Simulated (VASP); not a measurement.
# Timings for LaTi14N16: PBE, r²SCAN and more

The system is a supercell of composition LaTi14N16. A run at the r²SCAN level (31 atoms, 3×3×3 k mesh) took 1.7 h in VASP, with 1 MPI rank on an Intel Xeon.

Cell: 31 atoms, edges of 7.355 Å, angles of 109.5°, 9.88 Å³ per atom. Single points with forces and stress, run with VASP 6.6.1. Settings: a 3×3×3 k mesh; no spin polarisation.
- LDA (plane waves to 520 eV with PAW (La, N, Ti_sv); also fields on a grid): 43 min with 1 MPI rank on an AMD EPYC (Zen 5); no gap, pressure 0.0 GPa, largest force 0.247 eV/Å
- PBE (plane waves to 520 eV with PAW (La, N, Ti_sv); also fields on a grid): 31 min with 1 MPI rank on an AMD EPYC (Zen 5); no gap, pressure 14.2 GPa, largest force 0.059 eV/Å
- r²SCAN (plane waves to 580 eV with PAW (La, N, Ti_sv)): 1.7 h with 1 MPI rank on an Intel Xeon; no gap, pressure 12.8 GPa, largest force 0.188 eV/Å

No ratio to PBE is drawn for r²SCAN, since the runs differ in hardware and settings. The time of r²SCAN includes a first step with PBE, which took 40 min.

Each step of the r²SCAN run was launched with `mpirun -np 1 vasp_std > vasp.out`.

Each time is the wall time of a single run on a host shared with other jobs, which makes it rough. Results belong to these settings; their convergence is not shown here.
